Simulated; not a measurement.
# The cost of calculations on LiH2

LiH2 has 3 atoms, and is taken here with a charge of −1 and with spin multiplicity 5, which need not be its ground state. A run at the CCSD(T)/def2-TZVPPD level (56 basis functions) took 0.30 s, on 4 threads of an Arm Neoverse V2, building on an earlier run. Every run below took under ten seconds.

No bond of normal length joins Li, H and H, which come within 2.70 Å. Single points, computed with an electronic-structure code. Settings: unrestricted. Each run used 4 threads of an Arm Neoverse V2.

| Method | Basis | Energy (hartree) | Correlation energy (hartree) | Wall time | Notes |
| --- | --- | --- | --- | --- | --- |
| BLYP-D4 | def2-TZVPD (35 functions) | −8.51120 | – | 0.25 s | no search from other starts; started from an earlier run |
| PBE-D4 | def2-TZVPD (35 functions) | −8.47327 | – | 0.20 s | no search from other starts; started from an earlier run |
| r²SCAN-D4 | def2-TZVPD (35 functions) | −8.46934 | – | 0.50 s | no search from other starts; started from an earlier run |
| HF | STO-3G (7 functions) | −8.10864 | – | 0.05 s | no search from other starts |
| B3LYP-D4 | def2-TZVPD (35 functions) | −8.51915 | – | 0.20 s | no search from other starts; started from an earlier run |
| LC-ωPBE | def2-TZVPD (35 functions) | −8.46542 | – | 0.40 s | no search from other starts; started from an earlier run |
| PBE0-D4 | def2-TZVPD (35 functions) | −8.47613 | – | 0.65 s | started from an earlier run |
| B2PLYP | def2-TZVPD (35 functions) | −8.44792 | – | 0.25 s | no frozen orbitals; no search from other starts; started from an earlier run |
| MP2 | def2-TZVPD (35 functions) | −8.43757 | −0.03311 | 0.10 s | no frozen orbitals; no search from other starts; started from an earlier run |
| RPA@PBE | def2-TZVPD (35 functions) | −8.51946 | −0.11951 | 0.25 s | no frozen orbitals; no search from other starts; started from an earlier run |
| CCSD(T) | def2-TZVPPD (56 functions) | −8.44578 | −0.04102 | 0.30 s | no frozen orbitals; no search from other starts; started from an earlier run |

No ratio to PBE-D4/def2-TZVPD is drawn for the higher levels, because of different settings or a start from an earlier run. The highest filled level lies above zero in at least one run, where the extra charge is then held only by the finite basis.

The CCSD(T)/def2-TZVPPD run was launched with `dft run in.yaml --threads 4 --pin off --events-out ev --progress --plain --max-ram 3916MiB`.

Each time is the wall time of a single run on a host shared with other jobs, which makes it rough. The program was a development build of December 2026, and later builds may differ in speed. Unless noted, its times include a search for a lower state from other starts. The results hold for the settings shown, and need not be converged.
